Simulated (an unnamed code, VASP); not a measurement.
# ZrZnF6: results and run times by method

The system is a crystal of composition ZrZnF6. A run at the HSE06 level (8 atoms, 4×4×4 k mesh) took 83 s in the unnamed code, on 4 threads of an Arm Neoverse V1.

Cell: 8 atoms, space group Fm-3m, edges of 5.695 Å, angles of 60°, 16.32 Å³ per atom. Single points with forces, stress and bands on a path, run with the unnamed code. Settings: no spin polarisation. Each one ran with 4 threads of an Arm Neoverse V1.
- PBE (plane waves to 420 eV with PAW; 6×6×6 mesh): 3.6 s; gap 6.26 eV, pressure 3.0 GPa, largest force 0.088 eV/Å
- r²SCAN (plane waves to 500 eV with PAW; 6×6×6 mesh): 4.7 s; gap 6.80 eV, pressure 0.0 GPa, largest force 0.001 eV/Å
- HSE06 (plane waves to 420 eV with PAW; 4×4×4 mesh): 83 s; gap 8.69 eV, pressure 0.3 GPa, largest force 0.269 eV/Å
- PBE0 (plane waves to 420 eV with PAW; 4×4×4 mesh): 89 s; gap 9.48 eV, pressure 0.2 GPa, largest force 0.254 eV/Å

No ratio to PBE is drawn for r²SCAN, HSE06 or PBE0, since the runs differ in settings.

Starting cell: 8 atoms, space group Fm-3m, edges of 5.692 Å, angles of 60°, 16.30 Å³ per atom. Relaxation of cell and atoms, run with VASP 6.6.1. Settings: plane waves to 660 eV with PAW (F, Zn, Zr_sv); a 6×6×6 k mesh; no spin polarisation. r²SCAN+rVV10 result: relaxed volume 16.21 Å³/atom, gap 6.67 eV.

r²SCAN+rVV10 includes a first relaxation with PBE.

The HSE06 run was launched with `dft run input.yaml --threads 4 --pin off --max-ram 5529MiB --backend cpu --events-out ev --progress --plain --runs-dir out`.

Each time is the wall time of a single run on a shared host, where other jobs can slow it. The unnamed code was a development build of December 2026, and later builds may differ in speed. Gaps are read on the k mesh, which can miss the band edges. Results belong to these settings; their convergence is not shown here.
